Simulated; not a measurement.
# How long does CCSD(T) take for C8H4Ti?

C8H4Ti (SMILES C#[C][Ti]([C]#C)([C]#C)[C]#C) has 13 atoms, and is taken here as neutral and with spin multiplicity 1. A run at the CCSD(T)/def2-TZVPP level (368 basis functions) needed 27 s, on one NVIDIA H100 GPU and 2 threads of an AMD EPYC 7R13 (Zen 3). Every run below took under a minute.

Neighbour distances: Ti–C 2.01 Å, C–C 1.22 Å, C–H 1.07 Å. Single points, run with an electronic-structure code. Hardware for each run: one NVIDIA H100 GPU and 2 threads of an AMD EPYC 7R13 (Zen 3).

| Method | Basis | Energy (hartree) | Correlation energy (hartree) | HOMO–LUMO gap (eV) | Wall time | Notes |
| --- | --- | --- | --- | --- | --- | --- |
| LDA | def2-TZVPP (368 functions) | −1151.67699 | – | 2.86 | 4.9 s |  |
| revPBE-D4 | def2-TZVPP (368 functions) | −1156.43521 | – | 2.90 | 4.8 s |  |
| B97M-V | def2-TZVPP (368 functions) | −1156.37373 | – | 3.20 | 8.0 s |  |
| r²SCAN-D4 | def2-TZVPP (368 functions) | −1156.35762 | – | 3.18 | 6.5 s | also forces |
| HSE06-D4 | def2-TZVPP (368 functions) | −1155.94552 | – | 4.08 | 6.5 s |  |
| PBE0-D4 | def2-TZVPP (368 functions) | −1155.97104 | – | 4.85 | 5.0 s |  |
| r²SCAN0-D4 | def2-TZVPP (368 functions) | −1156.26520 | – | 5.06 | 3.9 s |  |
| B2PLYP | def2-TZVPP (368 functions) | −1156.14865 | – | – | 7.5 s | 13 frozen orbitals |
| MP2 | def2-QZVPP (669 functions) | −1155.27522 | −1.71941 | – | 10 s | 13 frozen orbitals |
| RPA@PBE | def2-TZVPP (368 functions) | −1155.93465 | −2.54411 | – | 6.5 s | 13 frozen orbitals |
| CCSD(T) | def2-TZVPP (368 functions) | −1155.26097 | −1.73142 | – | 27 s | 13 frozen orbitals |

No ratio to LDA/def2-TZVPP is drawn for the higher levels, because of different settings or a GPU on a shared host. A busy host probably lengthened the run of B2PLYP/def2-TZVPP.

The CCSD(T)/def2-TZVPP run was launched with `dft run in.yaml --threads 2 --pin off --events-out ev --progress --plain --max-ram 22528MiB --backend cuda --devices 0, --max-vram 18GiB`.

Times are wall-clock times, each measured once on a shared host, where other jobs can slow it. Other jobs may have used the GPU too. The program was a development build of December 2026, and later builds may differ in speed. Unless noted, its times include a search for a lower state from other starts. Results belong to these settings; their convergence is not shown here.
